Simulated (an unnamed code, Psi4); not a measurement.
# C4F6: results and run times by method

C4F6 has 10 atoms, and is taken here with a charge of +1 and with spin multiplicity 2. A run at the CCSD(T)/def2-SVP level (140 basis functions) finished in 38 s in the unnamed code, on 8 threads of an AMD EPYC 9R45 (Zen 5).

Neighbour distances: C–F 1.26 to 1.32 Å, C–C 1.43 to 1.60 Å. Single points, computed with the unnamed code. Settings: def2-SVP (140 functions); unrestricted. Hardware for each run: 8 threads of an AMD EPYC 9R45 (Zen 5).

| Method | Energy (hartree) | Correlation energy (hartree) | Wall time | Notes |
| --- | --- | --- | --- | --- |
| BLYP | −750.35169 | – | 1.6 s |  |
| PBE | −749.71800 | – | 1.5 s |  |
| r²SCAN | −750.09998 | – | 1.8 s |  |
| HF | −747.03268 | – | 0.48 s |  |
| B3LYP | −750.41940 | – | 1.0 s |  |
| PBE0-D4 | −749.70511 | – | 0.98 s |  |
| ωB97M-V | −750.24489 | – | 2.9 s |  |
| B2PLYP | −749.82766 | – | 1.1 s | 10 frozen orbitals |
| MP2 | −748.60087 | −1.56819 | 0.56 s | 10 frozen orbitals |
| RPA@PBE | −749.24631 | −2.33662 | 3.3 s | 10 frozen orbitals |
| CCSD(T) | −748.67210 | −1.63942 | 38 s | 10 frozen orbitals |

No ratio to PBE is drawn for the higher levels, because of different settings or searches for a lower state. MP2 gives 96 % of the correlation energy of CCSD(T).

Another geometry was used too. Neighbour distances: C–F 1.30 to 1.34 Å, C–C 1.33 to 1.57 Å. Single points, run with Psi4 1.11. Settings: def2-SVP (140 functions); unrestricted.

| Method | Energy (hartree) | Correlation energy (hartree) | Hardware | Notes |
| --- | --- | --- | --- | --- |
| PBE | −749.70573 | – | 1 thread, Intel Xeon 6975P-C (Granite Rapids) | also forces |
| r²SCAN | −750.08244 | – | 1 thread, Intel Xeon 6975P-C (Granite Rapids) |  |
| HF | −746.92757 | – | 1 thread, Intel Xeon 6975P-C (Granite Rapids) | also forces |
| HSE06 | −749.74379 | – | 1 thread, Intel Xeon Platinum 8259CL (Cascade Lake) |  |
| DSD-PBEP86 | −749.11334 | – | 1 thread, Intel Xeon 6975P-C (Granite Rapids) | 10 frozen orbitals; density fitting for correlation |
| MP2 | −748.55814 | −1.63057 | 1 thread, Intel Xeon 6975P-C (Granite Rapids) | 10 frozen orbitals |
| MP3 | −748.54386 | −1.61629 | 1 thread, Intel Xeon 6975P-C (Granite Rapids) | 10 frozen orbitals |

The CCSD(T) run was launched with `dft run run.yaml --threads 8 --pin off --max-ram 17400MiB --events-out events.jsonl --progress --plain --runs-dir runs`.

Each time is the wall time of a single run on a shared host, where other jobs can slow it. The unnamed code was a development build of December 2026, and later builds may differ in speed. Unless noted, its times include a search for a lower state from other starts. Results belong to these settings; their convergence is not shown here.
